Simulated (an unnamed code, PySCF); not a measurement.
# C4H4O at 2 levels of theory: results, times and hardware

C4H4O (SMILES C[C]=[C+]C=O) has 9 atoms, and is taken here with a charge of +1 and with spin multiplicity 2. A run at the ωB97X-D3(BJ)/ma-def2-TZVP level (199 basis functions) needed 9.8 s in PySCF, on 1 thread of an Arm Neoverse V2.

Neighbour distances: C–O 1.24 Å, C–C 1.23 to 1.43 Å, C–H 1.10 to 1.12 Å. Single point, computed with PySCF 2.14.0 (with in-house routines). Settings: ma-def2-TZVP (199 functions); unrestricted; density fitting; continuum solvent, dimethylsulfoxide. ωB97X-D3(BJ) took 9.8 s on 1 thread of an Arm Neoverse V2. Result: energy −229.86565 hartree.

Another geometry was used too. Neighbour distances: C–O 1.20 Å, C–C 1.21 to 1.45 Å, C–H 1.09 to 1.11 Å. Single point, computed with the unnamed code. Settings: aug-cc-pVDZ (151 functions); unrestricted; wPBEh. Result: energy −229.38525 hartree.

Times are wall-clock times, each measured once on a shared host, where other jobs can slow it. The results hold for the settings shown, and need not be converged.
